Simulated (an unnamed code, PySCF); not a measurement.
The cost of calculations on C6H16AlF

C6H16AlF has 24 atoms, and is taken here as neutral and with spin multiplicity 1. A run at the CCSD(T)/def2-SVP level (196 basis functions) finished in 13 min in PySCF, on 4 threads of an Intel Xeon Platinum 8259CL (Cascade Lake).

Neighbour distances: Al–F 1.69 Å, Al–C 1.96 Å, C–C 1.52 to 1.53 Å, C–H 1.10 to 1.11 Å. No bond of normal length joins C4H10AlF and C2H6, which come within 2.32 Å. Single points, run with the unnamed code. Settings: def2-TZVPP. Each run used one NVIDIA H100 GPU and 4 threads of an AMD EPYC 7R13 (Zen 3).

Method     Energy (hartree)  Dipole (D)  Notes
PBE-D4     −580.20580        2.19        also forces
r²SCAN-D4  −580.55778        2.21        also forces
B3LYP-D4   −580.84592        2.21        also forces
PBE0-D4    −580.27711        2.24        also forces
ωB97M-V    −580.58049        2.20        also forces
PBE-QIDH   −580.13534        –
MP2        −579.52164        –
CCSD(T)    −579.66036        –

No ratio to PBE-D4 is drawn for the higher levels, because of different settings or a GPU on a shared host.

Neighbour distances: Al–F 1.69 Å, Al–C 1.96 Å, C–C 1.52 to 1.53 Å, C–H 1.10 to 1.11 Å. No bond of normal length joins C4H10AlF and C2H6, which come within 2.32 Å. Single points, run with PySCF 2.14.0. Settings: density fitting. Each run used 4 threads of an Intel Xeon Platinum 8259CL (Cascade Lake).

Method     Basis                       Energy (hartree)  Correlation energy (hartree)  HOMO–LUMO gap (eV)  Dipole (D)  Wall time  Notes
PBE-D4     def2-TZVPP (483 functions)  −580.20598        –                             5.41                2.18        65 s
r²SCAN-D4  def2-TZVPP (483 functions)  −580.55792        –                             6.10                2.20        2.2 min
ωB97M-V    def2-TZVPP (483 functions)  −580.58066        –                             11.00               2.20        4.0 min
B2PLYP     def2-TZVPP (483 functions)  −580.36751        –                             –                   –           51 s       12 frozen orbitals
MP2        def2-TZVPP (483 functions)  −579.52115        −1.41908                      –                   –           17 s       12 frozen orbitals
CCSD(T)    def2-SVP (196 functions)    −578.91125        −1.27600                      –                   –           13 min     12 frozen orbitals

At the same numerical settings on the same kind of machine, ωB97M-V/def2-TZVPP took about 3.8 times as long as PBE-D4/def2-TZVPP, B2PLYP/def2-TZVPP about 0.79 times and MP2/def2-TZVPP about 0.26 times. A ratio under one can come from fewer iterations or a quieter host. No ratio to PBE-D4/def2-TZVPP is drawn for CCSD(T)/def2-SVP, since the runs differ in settings.

The CCSD(T)/def2-SVP run was launched with:
    python input.py

Each time is the wall time of a single run on a host shared with other jobs, which makes it rough. The unnamed code was a development build of December 2026. The results hold for the settings shown, and need not be converged.
